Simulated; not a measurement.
# The cost of calculations on C4H10BF

C4H10BF (SMILES CCCCBF) has 16 atoms, and is taken here as neutral and with spin multiplicity 1. A run at the r²SCAN-D4/def2-SVP level (134 basis functions) took 2.7 s, on 2 threads of an Arm Neoverse V1.

Neighbour distances include: B–F 1.32 Å, C–C 1.52 to 1.53 Å, B–C 1.58 Å, C–H 1.09 to 1.10 Å. Single points, run with an electronic-structure code. Each run used 2 threads of an Arm Neoverse V1.

| Method | Basis | Energy (hartree) | Wall time | Notes |
| --- | --- | --- | --- | --- |
| r²SCAN-D4 | def2-SVP (134 functions) | −282.81857 | 2.7 s | no search from other starts |
| HF | STO-3G (40 functions) | −277.93612 | 0.22 s |  |

No ratio is drawn from the two times, since the runs differ in settings.

The r²SCAN-D4/def2-SVP run was launched with `dft run input.yaml --threads 2 --pin off --max-ram 4350MiB --events-out events.jsonl --progress --plain --runs-dir runs`.

Each time is the wall time of a single run on a host shared with other jobs, which makes it rough. The program was a development build of December 2026, and later builds may differ in speed. Unless noted, its times include a search for a lower state from other starts. The results hold for the settings shown, and need not be converged.
